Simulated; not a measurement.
# How long does RPA@PBE take for OsAu4?

OsAu4 has 5 atoms, and is taken here with a charge of +1 and with spin multiplicity 2. A run at the RPA@PBE/def2-TZVP level (200 basis functions) finished in 19 s, on 4 threads of an Arm Neoverse V2, building on an earlier run. Every run below took under five minutes.

Neighbour distances: Os–Au 2.45 Å. Single points, run with an electronic-structure code. Settings: def2-TZVP (200 functions); unrestricted; no search from other starts; core potential; started from an earlier run. Hardware for each run: 4 threads of an Arm Neoverse V2.

| Method | Energy (hartree) | Correlation energy (hartree) | Wall time | Notes |
| --- | --- | --- | --- | --- |
| PBE-D4 | −633.65805 | – | 20 s | also forces |
| B97M-V | −633.33175 | – | 1.7 min |  |
| r²SCAN-D4 | −633.69913 | – | 54 s |  |
| HF | −628.79488 | – | 13 s |  |
| B3LYP-D4 | −633.64502 | – | 36 s |  |
| PBE0-D4 | −633.37272 | – | 22 s |  |
| MP2 | −630.87792 | −2.08304 | 15 s | no frozen orbitals |
| RPA@PBE | −631.38861 | −2.80381 | 19 s | no frozen orbitals |

No ratio to PBE-D4 is drawn for the higher levels, since the runs differ in settings. ⟨S²⟩ of the unrestricted determinant reaches 2.85, against 0.75 for a pure spin state.

The RPA@PBE run was launched with `dft run in.yaml --threads 4 --pin off --events-out ev --progress --plain --max-ram 4787MiB`.

Each time is the wall time of a single run on a shared host, where other jobs can slow it. The program was a development build of December 2026, and later builds may differ in speed. Results belong to these settings; their convergence is not shown here.
